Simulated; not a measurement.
# CH8ClSi3: results and run times by method

CH8ClSi3 (SMILES [SiH3]C1[SiH2][Cl+][SiH2]1) has 13 atoms, and is taken here with a charge of +1 and with spin multiplicity 1. A run at the CCSD(T)/def2-SVP level (126 basis functions) finished in 5.1 s, on 2 threads of an Intel Xeon 6975P-C (Granite Rapids).

Neighbour distances: Si–Cl 2.26 Å, Si–C 1.87 to 1.94 Å, Si–H 1.47 to 1.48 Å, C–H 1.10 Å. Single points, computed with an electronic-structure code. Each run used 2 threads of an Intel Xeon 6975P-C (Granite Rapids).

| Method | Basis | Energy (hartree) | Correlation energy (hartree) | Wall time | Notes |
| --- | --- | --- | --- | --- | --- |
| MP2 | def2-TZVPP (311 functions) | −1369.40536 | −0.71534 | 6.9 s | 21 frozen orbitals |
| CCSD(T) | def2-SVP (126 functions) | −1368.82677 | −0.65100 | 5.1 s | 21 frozen orbitals |

No ratio is drawn from the two times, since the runs differ in settings.

Another geometry was used too. Neighbour distances: Si–Cl 2.23 Å, Si–C 1.91 to 1.97 Å, Si–H 1.45 to 1.46 Å, C–H 1.09 Å. Single point, computed with an electronic-structure code. Settings: def2-SVP (126 functions); no search from other starts. r²SCAN-D4 took 1.5 s on 2 threads of an Intel Xeon 6975P-C (Granite Rapids). Result: energy −1370.78071 hartree, HOMO–LUMO gap 5.55 eV.

The CCSD(T)/def2-SVP run was launched with `dft run input.yaml --threads 2 --pin off --max-ram 4350MiB --events-out events.jsonl --progress --plain --runs-dir runs`.

Each time is the wall time of a single run on a host shared with other jobs, which makes it rough. The times of the program are those of a development build of December 2026. Unless noted, its times include a search for a lower state from other starts. The results hold for the settings shown, and need not be converged.
